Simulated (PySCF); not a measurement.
What OLYP and PBE0 cost for C5H6F2O3

C5H6F2O3 (SMILES COC(=O)C1OC(F)C1F) has 16 atoms, and is taken here as neutral and with spin multiplicity 1. An NMR calculation at the PBE0/3-21G level (102 basis functions) took 15 s in PySCF, on 1 thread of an Intel Xeon at 2.7 GHz. Every run below took under five minutes.

Neighbour distances: C–F 1.35 to 1.36 Å, C–O 1.20 to 1.43 Å, C–C 1.53 to 1.54 Å, C–H 1.09 to 1.10 Å. NMR calculations, run with PySCF 2.14.0 (with in-house routines). Settings: density fitting. Each run used 1 thread of an Intel Xeon at 2.7 GHz.

Method  Basis                     Mean C shielding (ppm)  Mean H shielding (ppm)  HOMO–LUMO gap (eV)  Wall time
OLYP    pcSseg-0 (102 functions)  80.3                    28.13                   5.02                27 s
PW91    pcSseg-1 (200 functions)  75.1                    26.74                   5.00                72 s
PBE0    3-21G (102 functions)     115.7                   28.25                   7.62                15 s

No ratio to OLYP/pcSseg-0 is drawn for PBE0/3-21G, since the runs differ in settings.

Times are wall-clock times, each measured once on a host shared with other jobs, which makes it rough. Results belong to these settings; their convergence is not shown here.
